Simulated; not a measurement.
# How long does r²SCAN take for InGeSi2H?

InGeSi2H has 5 atoms, and is taken here as neutral and with spin multiplicity 1. A run at the r²SCAN-D4/def2-SVP level (99 basis functions) finished in 2.8 s, on 1 thread of an Intel Xeon 6975P-C (Granite Rapids). Every run below took under ten seconds.

Neighbour distances: In–Si 2.88 Å, Ge–Si 2.31 Å, In–H 2.14 Å. Single points, run with an electronic-structure code. Each one ran with 1 thread of an Intel Xeon 6975P-C (Granite Rapids).

| Method | Basis | Energy (hartree) | HOMO–LUMO gap (eV) | Wall time | Notes |
| --- | --- | --- | --- | --- | --- |
| r²SCAN-D4 | def2-SVP (99 functions) | −2846.23848 | 2.57 | 2.8 s | no search from other starts; core potential |
| HF | STO-3G (64 functions) | −8306.18522 | – | 2.2 s |  |

No cost ratio is given, since the runs differ in settings.

The r²SCAN-D4/def2-SVP run was launched with `dft run input.yaml --threads 1 --pin off --max-ram 2610MiB --events-out events.jsonl --progress --plain --runs-dir runs`.

Each time is the wall time of a single run on a shared host, where other jobs can slow it. The times of the program are those of a development build of December 2026. Unless noted, its times include a search for a lower state from other starts. Results belong to these settings; their convergence is not shown here.
